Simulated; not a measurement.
# Timings for CCaGaO: PBE0, CCSD(T) and more

CCaGaO (SMILES [O-][C-]1[Ca][Ga+]1) has 4 atoms, and is taken here with a charge of −1 and with spin multiplicity 1. A run at the CCSD(T)/def2-SVPD level (108 basis functions) took 35 s, on 2 threads of an Arm Neoverse V1. Every run below took under a minute.

Neighbour distances: Ca–Ga 3.39 Å, Ga–C 2.28 Å, Ca–C 2.40 Å, C–O 1.21 Å. Single points, run with an electronic-structure code. Each run used 2 threads of an Arm Neoverse V1.

| Method | Basis | Energy (hartree) | Correlation energy (hartree) | HOMO–LUMO gap (eV) | Wall time | Notes |
| --- | --- | --- | --- | --- | --- | --- |
| PBE0 | def2-TZVPD (167 functions) | −2715.23620 | – | 1.39 | 9.3 s | also forces |
| MP2 | def2-TZVPPD (167 functions) | −2713.54953 | −0.81317 | – | 12 s | 16 frozen orbitals |
| CCSD(T) | def2-SVPD (108 functions) | −2712.98505 | −0.71118 | – | 35 s | 16 frozen orbitals |

No ratio to PBE0/def2-TZVPD is drawn for MP2/def2-TZVPPD or CCSD(T)/def2-SVPD, since the runs differ in settings. The highest filled level lies above zero in at least one run, where the extra charge is then held only by the finite basis.

The CCSD(T)/def2-SVPD run was launched with `dft run input.yaml --threads 2 --pin off --max-ram 4350MiB --events-out events.jsonl --progress --plain --runs-dir runs`.

Times are wall-clock times, each measured once on a host shared with other jobs, which makes it rough. The program was a development build of December 2026, and later builds may differ in speed. Unless noted, its times include a search for a lower state from other starts. Results belong to these settings; their convergence is not shown here.
